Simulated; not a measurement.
The cost of calculations on CdIn2Te4

The system is a crystal of composition CdIn2Te4. A relaxation of cell and atoms at the r²SCAN+rVV10 level (7 atoms, 4×4×4 k mesh) finished in 39 s, on 4 threads of an AMD EPYC 9R45 (Zen 5).

Starting cell: 7 atoms, space group I422, edges of 6.609 Å, angles of 106.4°, 106.4° and 115.8°, 31.45 Å³ per atom. Relaxation of cell and atoms, run with an electronic-structure code. Settings: plane waves to 500 eV with PAW; a 4×4×4 k mesh; no spin polarisation. r²SCAN+rVV10 took 39 s on 4 threads of an AMD EPYC 9R45 (Zen 5). Result: relaxed volume 32.61 Å³/atom, no gap.

Starting cell: 7 atoms, space group I422, edges of 6.993 Å, angles of 104°, 104° and 121.1°, 36.44 Å³ per atom. Relaxation of cell and atoms, run with an electronic-structure code. Settings: plane waves to 420 eV with PAW; a 4×4×4 k mesh; no spin polarisation. PBEsol took 11 s on 4 threads of an AMD EPYC 9R45 (Zen 5). Result: relaxed volume 31.45 Å³/atom, no gap.

The r²SCAN+rVV10 run was launched with:
    dft run input.yaml --threads 4 --pin off --max-ram 4608MiB --backend cpu --events-out ev --progress --plain --runs-dir out

Times are wall-clock times, each measured once on a shared host, where other jobs can slow it. The program was a development build of December 2026, and later builds may differ in speed. The results hold for the settings shown, and need not be converged.
